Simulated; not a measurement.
# The cost of calculations on Mg15Si16P32

The system is a supercell of composition Mg15Si16P32 with a charge of −2 per cell. A run at the HSE06 level (63 atoms, 1×1×1 shifted k mesh) needed 14 s, on one NVIDIA GB200 GPU and 8 threads of an Arm Neoverse V2. Every run below took under a minute.

Cell: 63 atoms, edges of 11.466, 11.466 and 10.082 Å, angles of 90°, 21.04 Å³ per atom. Single point with forces, populations and analysis of states, run with an electronic-structure code. Settings: plane waves to 420 eV with PAW; a 1×1×1 shifted k mesh; no spin polarisation; symmetry off. HSE06 took 14 s on one NVIDIA GB200 GPU and 8 threads of an Arm Neoverse V2. Result: gap 2.18 eV, largest force 0.184 eV/Å.

Starting cell: 63 atoms, edges of 11.466, 11.466 and 10.082 Å, angles of 90°, 21.04 Å³ per atom. Its atoms' positions may differ from those above. Relaxation of the atoms, run with an electronic-structure code. Further output: populations. Settings: plane waves to 420 eV with PAW; a 1×1×1 shifted k mesh; no spin polarisation; symmetry off. PBEsol took 4.2 s on one NVIDIA GB200 GPU and 8 threads of an Arm Neoverse V2. Result: gap 1.57 eV.

The HSE06 run was launched with `dft run in.yaml --threads 8 --pin off --max-ram 118750MiB --runs-dir r --events-out ev --progress --plain --backend cuda --devices 0, --max-vram 170GiB`.

Times are wall-clock times, each measured once on a shared host, where other jobs can slow it. Other jobs may have used the GPU too. The program was a development build of December 2026, and later builds may differ in speed. Gaps lie between the cell's highest filled and lowest empty level on the k mesh. The results hold for the settings shown, and need not be converged.
